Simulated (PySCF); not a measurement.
# The cost of calculations on C5H4ClFO3

C5H4ClFO3 (SMILES O=c1occ(C(F)CCl)o1) has 14 atoms, and is taken here as neutral and with spin multiplicity 1. An NMR calculation at the PBE0/pcSseg-1 level (197 basis functions) needed 55 s in PySCF, on 1 thread of an Arm Neoverse N1.

Neighbour distances include: C–Cl 1.78 Å, C–F 1.37 Å, C–O 1.18 to 1.37 Å, C–C 1.34 to 1.53 Å. NMR calculations with field gradients, computed with PySCF 2.14.0 (with in-house routines). Settings: density fitting.
- PW91 (6-31G*, 152 functions; also a triplet excitation): 38 s on 1 thread of an Arm Neoverse V1; mean C shielding 85.4 ppm, mean H shielding 27.26 ppm, HOMO–LUMO gap 4.85 eV
- PBE0 (pcSseg-1, 197 functions): 55 s on 1 thread of an Arm Neoverse N1; mean C shielding 70.0 ppm, mean H shielding 26.46 ppm, HOMO–LUMO gap 7.02 eV

No cost ratio is given, since the runs differ in hardware and settings.

Times are wall-clock times, each measured once on a host shared with other jobs, which makes it rough. The results hold for the settings shown, and need not be converged.
